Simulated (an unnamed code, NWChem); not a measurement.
# Timings for C3H3ClO: MP2 and more

C3H3ClO (SMILES O=CC=CCl) has 8 atoms, and is taken here as neutral and with spin multiplicity 1. A run at the MP2/def2-TZVPP level (208 basis functions) took 3.9 s in the unnamed code, on 2 threads of an Intel Xeon Platinum 8375C (Ice Lake).

Neighbour distances: C–Cl 1.71 Å, C–O 1.21 Å, C–C 1.34 to 1.47 Å, C–H 1.09 to 1.13 Å. Single points, run with the unnamed code. Each one ran with 2 threads of an Intel Xeon Platinum 8375C (Ice Lake).

| Method | Basis | Energy (hartree) | Correlation energy (hartree) | HOMO–LUMO gap (eV) | Dipole (D) | Wall time | Notes |
| --- | --- | --- | --- | --- | --- | --- | --- |
| PBE0 | def2-TZVPD (224 functions) | −651.23100 | – | 5.58 | 2.71 | 5.1 s | also forces |
| MP2 | def2-TZVPP (208 functions) | −650.65550 | −0.88961 | – | – | 3.9 s | 9 frozen orbitals |
| CCSD(T) | def2-SVP (89 functions) | −650.15072 | −0.76727 | – | – | 3.9 s | 9 frozen orbitals |

No ratio to PBE0/def2-TZVPD is drawn for MP2/def2-TZVPP or CCSD(T)/def2-SVP, since the runs differ in settings.

Another geometry was used too. Neighbour distances: C–Cl 1.71 Å, C–O 1.20 Å, C–C 1.33 to 1.46 Å, C–H 1.08 to 1.10 Å. Single points, computed with NWChem 7.3.0. Each run used 1 thread of an AMD EPYC 9R45 (Zen 5).

| Method | Basis | Energy (hartree) | Correlation energy (hartree) | HOMO–LUMO gap (eV) | Dipole (D) | Notes |
| --- | --- | --- | --- | --- | --- | --- |
| HF | def2-SVP (89 functions) | −649.38330 | – | 12.50 | 3.20 | also forces |
| PBE0 | def2-SVP (89 functions) | −650.85188 | – | – | – | also forces |
| CCSD | pcseg-1 (89 functions) | −650.32482 | −0.73588 | – | – | 9 frozen orbitals |

No ratio to HF/def2-SVP is drawn for PBE0/def2-SVP or CCSD/pcseg-1, since the runs differ in settings.

The MP2/def2-TZVPP run was launched with `dft run input.yaml --threads 2 --pin off --max-ram 5220MiB --events-out events.jsonl --progress --plain --runs-dir runs`.

Each time is the wall time of a single run on a host shared with other jobs, which makes it rough. The times of the unnamed code are those of a development build of December 2026. Unless noted, its times include a search for a lower state from other starts. The results hold for the settings shown, and need not be converged.
